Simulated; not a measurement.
# In5As6H18 at 2 levels of theory: results, times and hardware

In5As6H18 has 29 atoms, and is taken here with a charge of +1 and with spin multiplicity 3, which need not be its ground state. A run at the PBE0-D4/def2-TZVP level (646 basis functions) took 17 s, on one NVIDIA H100 GPU and 2 threads of an AMD EPYC 7R13 (Zen 3). Every run below took under a minute.

Neighbour distances: In–As 2.62 to 2.79 Å, In–H 1.71 to 1.72 Å, As–H 1.51 to 1.52 Å. Single points, computed with an electronic-structure code. Settings: def2-TZVP (646 functions); unrestricted; no search from other starts; density fitting; core potential. Hardware for each run: one NVIDIA H100 GPU and 2 threads of an AMD EPYC 7R13 (Zen 3).
- PBE-D4 (started from an earlier run): 13 s; energy −14374.55772 hartree
- PBE0-D4: 17 s; energy −14374.95438 hartree

No cost ratio is given, since the runs differ in settings.

The PBE0-D4 run was launched with `dft run in.yaml --threads 2 --pin off --events-out ev --progress --plain --max-ram 32768MiB --backend cuda --devices 0, --max-vram 18GiB`.

Times are wall-clock times, each measured once on a host shared with other jobs, which makes it rough. Other jobs may have used the GPU too. The times of the program are those of a development build of December 2026. Results belong to these settings; their convergence is not shown here.
